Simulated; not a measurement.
# How long does r²SCAN take for C2H2AlP?

C2H2AlP (SMILES [AlH+][C-]=C=P) has 6 atoms, and is taken here as neutral and with spin multiplicity 1. A run at the r²SCAN-D4/def2-SVP level (74 basis functions) took 2.5 s, on 1 thread of an Arm Neoverse V1. Every run below took under ten seconds.

Neighbour distances include: C–P 1.68 Å, Al–C 1.90 Å, C–C 1.27 Å, P–H 1.40 Å. Single points, run with an electronic-structure code. Each one ran with 1 thread of an Arm Neoverse V1.
- r²SCAN-D4 (def2-SVP, 74 functions; no search from other starts): 2.5 s; energy −660.70314 hartree
- HF (STO-3G, 30 functions): 0.16 s; energy −651.65959 hartree

No ratio is drawn from the two times, since the runs differ in settings.

The r²SCAN-D4/def2-SVP run was launched with `dft run input.yaml --threads 1 --pin off --max-ram 2610MiB --events-out events.jsonl --progress --plain --runs-dir runs`.

Each time is the wall time of a single run on a shared host, where other jobs can slow it. The program was a development build of December 2026, and later builds may differ in speed. Unless noted, its times include a search for a lower state from other starts. Results belong to these settings; their convergence is not shown here.
